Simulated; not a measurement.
# VBiO4: results and run times by method

The system is a crystal of composition VBiO4. A run at the HSE06 level (6 atoms, 4×4×4 k mesh) needed 95 s, on 4 threads of an Arm Neoverse V1. Every run below took under five minutes.

Cell: 6 atoms, space group C2, edges of 4.739, 4.739 and 5.262 Å, angles of 63°, 63° and 70.7°, 15.44 Å³ per atom. Single points with forces, stress and bands on a path, run with an electronic-structure code. Settings: no spin polarisation. Each run used 4 threads of an Arm Neoverse V1.

| Method | Basis | k mesh | Gap (eV) | Pressure (GPa) | Largest force (eV/Å) | Wall time | Notes |
| --- | --- | --- | --- | --- | --- | --- | --- |
| PBE | PAW, 420 eV | 6×6×6 | 2.89 | 4.1 | 0.371 | 7.5 s | also fields on a grid |
| r²SCAN | PAW, 500 eV | 6×6×6 | 3.26 | 0.0 | 0.006 | 14 s |  |
| HF | PAW, 420 eV | 4×4×4 | 11.74 | −5.5 | 2.251 | 1.9 min |  |
| HSE06 | PAW, 420 eV | 4×4×4 | 4.27 | −1.7 | 0.648 | 95 s | also fields on a grid |
| PBE0 | PAW, 420 eV | 4×4×4 | 5.01 | −1.8 | 0.657 | 90 s |  |

With matching settings and hardware, PBE0 took about 0.79 times as long as HF. A ratio under one can come from fewer iterations or a quieter host. No ratio to HF is drawn for HSE06, since the runs differ in settings.

Starting cell: 6 atoms, space group C2, edges of 4.899, 4.899 and 5.384 Å, angles of 63.1°, 63.1° and 72.4°, 16.99 Å³ per atom. Relaxations of cell and atoms, computed with an electronic-structure code. Settings: a 6×6×6 k mesh; no spin polarisation. Each one ran with 4 threads of an Arm Neoverse V1.

| Method | Basis | Relaxed volume (Å³/atom) | Gap (eV) | Wall time |
| --- | --- | --- | --- | --- |
| PBEsol | PAW, 420 eV | 15.04 | 2.81 | 2.1 min |
| r²SCAN | PAW, 500 eV | 15.44 | 3.26 | 3.0 min |

No cost ratio is given, since the runs differ in settings.

The HSE06 run was launched with `dft run input.yaml --threads 4 --pin off --max-ram 4608MiB --backend cpu --events-out ev --progress --plain --runs-dir out`.

Times are wall-clock times, each measured once on a host shared with other jobs, which makes it rough. The program was a development build of December 2026, and later builds may differ in speed. Gaps are read on the k mesh, which can miss the band edges. Results belong to these settings; their convergence is not shown here.
